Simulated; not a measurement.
# How long does CCSD(T) take for C2H3OSi?

C2H3OSi has 7 atoms, and is taken here with a charge of +1 and with spin multiplicity 1. A run at the CCSD(T)/def2-TZVPP level (177 basis functions) took 35 s, on 2 threads of an Arm Neoverse V1.

Neighbour distances include: Si–C 1.76 Å, C–O 1.30 Å, C–C 1.37 Å, O–H 0.97 Å. Single points, run with an electronic-structure code. Settings: def2-TZVPP (177 functions). Each one ran with 2 threads of an Arm Neoverse V1.
- PBE-D4: 1.7 s; energy −442.13846 hartree
- r²SCAN-D4: 3.9 s; energy −442.34400 hartree
- B3LYP-D4: 2.4 s; energy −442.49011 hartree
- PBE0-D4: 2.4 s; energy −442.16373 hartree, HOMO–LUMO gap 4.79 eV
- ωB97M-V: 8.0 s; energy −442.39067 hartree
- CCSD(T) (8 frozen orbitals): 35 s; energy −441.70901 hartree, correlation energy −0.67554 hartree

On like hardware and at like settings, r²SCAN-D4 took about 2.3 times as long as PBE-D4, ωB97M-V about 4.7 times and CCSD(T) about 21 times.

The CCSD(T) run was launched with `dft run in.yaml --threads 2 --pin off --events-out ev --progress --plain --max-ram 4352MiB`.

Each time is the wall time of a single run on a host shared with other jobs, which makes it rough. The program was a development build of December 2026, and later builds may differ in speed. Unless noted, its times include a search for a lower state from other starts. The results hold for the settings shown, and need not be converged.
